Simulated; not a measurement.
# How long does r²SCAN take for Zr3O8?

The system is a slab of composition Zr3O8. A relaxation of the atoms at the r²SCAN level (11 atoms, 9×9×1 k mesh) needed 10 min, on 1 thread of an Intel Xeon at 2.5 GHz (Skylake/Cascade Lake).

Starting cell: 11 atoms, edges of 3.599, 3.599 and 25.284 Å, angles of 90°, 90° and 120°. Relaxation of the atoms, computed with an electronic-structure code. Further output: fields on a grid. Settings: plane waves to 500 eV with PAW; a 9×9×1 k mesh; no spin polarisation. r²SCAN took 10 min on 1 thread of an Intel Xeon at 2.5 GHz (Skylake/Cascade Lake). Result: no gap.

Another structure of this composition, at the start: 11 atoms, edges of 3.617, 3.617 and 25.338 Å, angles of 90°, 90° and 120°. Relaxation of the atoms, run with an electronic-structure code. Further output: fields on a grid. Settings: plane waves to 420 eV with PAW; a 9×9×1 k mesh; no spin polarisation. PBE took 4.2 min on 1 thread of an Intel Xeon at 2.5 GHz (Skylake/Cascade Lake). Result: no gap.

The r²SCAN run was launched with `dft run input.yaml --threads 1 --pin off --max-ram 2560MiB --backend cpu --events-out ev --progress --plain --runs-dir out`.

Times are wall-clock times, each measured once on a host shared with other jobs, which makes it rough. The times of the program are those of a development build of December 2026. The results hold for the settings shown, and need not be converged.
